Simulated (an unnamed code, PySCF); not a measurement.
# What r²SCAN and CCSD(T) cost for C5H3OP

C5H3OP (SMILES C#Cc1occp1) has 10 atoms, and is taken here as neutral and with spin multiplicity 1. A run at the CCSD(T)/def2-SVP level (117 basis functions) finished in 23 s in the unnamed code, on 2 threads of an Intel Xeon at 2.7 GHz.

Neighbour distances: C–P 1.75 to 1.79 Å, C–O 1.35 to 1.37 Å, C–C 1.23 to 1.41 Å, C–H 1.08 to 1.10 Å. Single points, computed with the unnamed code. Hardware for each run: 2 threads of an Intel Xeon at 2.7 GHz.

| Method | Basis | Energy (hartree) | Correlation energy (hartree) | Wall time | Notes |
| --- | --- | --- | --- | --- | --- |
| MP2 | def2-TZVPP (270 functions) | −607.83562 | −1.15127 | 17 s | 11 frozen orbitals |
| CCSD(T) | def2-SVP (117 functions) | −607.27668 | −1.01424 | 23 s | 11 frozen orbitals |

No ratio is drawn from the two times, since the runs differ in settings.

Another geometry was used too. Neighbour distances: C–P 1.73 to 1.77 Å, C–O 1.33 to 1.35 Å, C–C 1.20 to 1.40 Å, C–H 1.05 to 1.08 Å. NMR calculation with field gradients and a triplet excitation, computed with PySCF 2.14.0 (with in-house routines). Settings: pcSseg-1 (141 functions); density fitting; PBE0. Result: mean C shielding 56.6 ppm, mean H shielding 25.30 ppm, HOMO–LUMO gap 4.93 eV.

Neighbour distances: C–P 1.73 to 1.77 Å, C–O 1.33 to 1.35 Å, C–C 1.20 to 1.40 Å, C–H 1.05 to 1.08 Å. Single point, run with the unnamed code. Settings: def2-SVP (117 functions); no search from other starts. r²SCAN-D4 took 2.6 s on 2 threads of an Intel Xeon at 2.7 GHz. Result: energy −608.33508 hartree.

The CCSD(T)/def2-SVP run was launched with `dft run input.yaml --threads 2 --pin off --max-ram 4350MiB --events-out events.jsonl --progress --plain --runs-dir runs`.

Each time is the wall time of a single run on a shared host, where other jobs can slow it. The times of the unnamed code are those of a development build of December 2026. Unless noted, its times include a search for a lower state from other starts. The results hold for the settings shown, and need not be converged.
